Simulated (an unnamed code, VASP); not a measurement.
# The cost of calculations on BaGe2S5

The system is a periodic cell of composition BaGe2S5. A run at the r²SCAN level (32 atoms, 4×4×4 k mesh) finished in 4.6 min in VASP, on one NVIDIA H100 GPU and 4 MPI ranks on an AMD EPYC 7R13 (Zen 3).

Cell: 32 atoms, space group Fd-3m, edges of 10.535 Å, angles of 60°, 25.84 Å³ per atom. Single point with forces, stress and field gradients, computed with VASP 6.6.1. Settings: plane waves to 450 eV with PAW (Ba_sv, Ge_d, S); a 4×4×4 k mesh; no spin polarisation. r²SCAN took 4.6 min on one NVIDIA H100 GPU and 4 MPI ranks on an AMD EPYC 7R13 (Zen 3). Result: gap 2.49 eV, pressure 0.2 GPa, largest force 0.464 eV/Å.

The time of r²SCAN includes a first step with PBE, which took 2.0 min.

Starting cell: 32 atoms, space group Fd-3m, edges of 10.751 Å, angles of 60°, 27.46 Å³ per atom. Relaxation of cell and atoms, run with the unnamed code. Settings: plane waves to 420 eV with PAW; a 4×4×4 k mesh; no spin polarisation; PBE-D3(BJ). Result: relaxed volume 25.96 Å³/atom, gap 2.16 eV.

Each step of the r²SCAN run was launched with `mpirun -np 4 vasp_std > vasp.out`.

Each time is the wall time of a single run on a host shared with other jobs, which makes it rough. Other jobs may have used the GPU too. Gaps are read on the k mesh, which can miss the band edges. Results belong to these settings; their convergence is not shown here.
